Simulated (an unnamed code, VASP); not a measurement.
# CsCu2I3 at 2 levels of theory: results, times and hardware

The system is a crystal of composition CsCu2I3. A relaxation of cell and atoms at the r²SCAN+rVV10 level (6 atoms, 6×6×2 k mesh) needed 60 min in VASP, with 1 MPI rank on an Intel Xeon 6975P-C (Granite Rapids).

Starting cell: 6 atoms, space group P-3m1, edges of 4.198, 4.198 and 11.516 Å, angles of 90°, 90° and 120°, 29.29 Å³ per atom. Relaxation of cell and atoms, computed with VASP 6.6.1. Settings: plane waves to 660 eV with PAW (Cs_sv, Cu, I); a 6×6×2 k mesh; no spin polarisation. r²SCAN+rVV10 took 60 min with 1 MPI rank on an Intel Xeon 6975P-C (Granite Rapids). Result: relaxed volume 30.46 Å³/atom, gap 1.12 eV.

The time of r²SCAN+rVV10 includes a first relaxation with PBE, which took 12 min.

Starting cell: 6 atoms, space group P1, edges of 4.139, 4.244 and 11.212 Å, angles of 91°, 90.1° and 120.2°, 28.35 Å³ per atom. Relaxation of cell and atoms, run with the unnamed code. Settings: plane waves to 420 eV with PAW; a 6×6×2 k mesh; no spin polarisation; PBEsol. Result: relaxed volume 31.84 Å³/atom, gap 1.66 eV.

Each step of the r²SCAN+rVV10 run was launched with `mpirun -np 1 vasp_std > vasp.out`.

Each time is the wall time of a single run on a shared host, where other jobs can slow it. The unnamed code was a development build of December 2026. Gaps are read on the k mesh, which can miss the band edges. Results belong to these settings; their convergence is not shown here.
